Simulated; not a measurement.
# The cost of calculations on CLiSn2

CLiSn2 has 4 atoms, and is taken here with a charge of +1 and with spin multiplicity 1. A run at the CCSD(T)/def2-TZVPP level (150 basis functions) needed 56 s, on 1 thread of an Arm Neoverse V1. Every run below took under a minute.

Neighbour distances: Sn–C 2.06 Å, Li–C 1.99 Å. Single points, run with an electronic-structure code. Settings: core potential. Each run used 1 thread of an Arm Neoverse V1.

| Method | Basis | Energy (hartree) | Correlation energy (hartree) | HOMO–LUMO gap (eV) | Wall time | Notes |
| --- | --- | --- | --- | --- | --- | --- |
| PBE0 | def2-TZVPD (166 functions) | −473.95725 | – | 3.90 | 9.9 s | also forces |
| CCSD(T) | def2-TZVPP (150 functions) | −472.63033 | −0.81299 | – | 56 s | 9 frozen orbitals |

No cost ratio is given, since the runs differ in settings.

Another geometry was used too. Neighbour distances: Sn–C 2.06 Å, Li–C 2.03 Å. Single point, run with an electronic-structure code. Settings: def2-SVP (75 functions); no search from other starts; core potential. r²SCAN-D4 took 3.6 s on 1 thread of an Arm Neoverse V1. Result: energy −474.08511 hartree.

The CCSD(T)/def2-TZVPP run was launched with `dft run input.yaml --threads 1 --pin off --max-ram 2610MiB --events-out events.jsonl --progress --plain --runs-dir runs`.

Each time is the wall time of a single run on a shared host, where other jobs can slow it. The times of the program are those of a development build of December 2026. Unless noted, its times include a search for a lower state from other starts. The results hold for the settings shown, and need not be converged.
